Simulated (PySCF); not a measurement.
# Timings for C6H8O3: revPBE and PBE0

C6H8O3 (SMILES O=COC1CC=COC1) has 17 atoms, and is taken here as neutral and with spin multiplicity 1. An NMR calculation at the PBE0/pcSseg-1 level (193 basis functions) took 29 s in PySCF, on 1 thread of an Arm Neoverse V1. Every run below took under a minute.

Neighbour distances: C–O 1.19 to 1.43 Å, C–C 1.33 to 1.53 Å, C–H 1.08 to 1.10 Å. NMR calculations, run with PySCF 2.14.0 (with in-house routines). Settings: pcSseg-1 (193 functions); density fitting. Each run used 1 thread of an Arm Neoverse V1.
- revPBE: 43 s; mean C shielding 87.2 ppm, mean H shielding 26.95 ppm, HOMO–LUMO gap 4.49 eV
- PBE0 (also field gradients): 29 s; mean C shielding 89.7 ppm, mean H shielding 26.94 ppm, HOMO–LUMO gap 6.83 eV

No cost ratio is given, since the runs differ in settings.

Times are wall-clock times, each measured once on a host shared with other jobs, which makes it rough. Results belong to these settings; their convergence is not shown here.
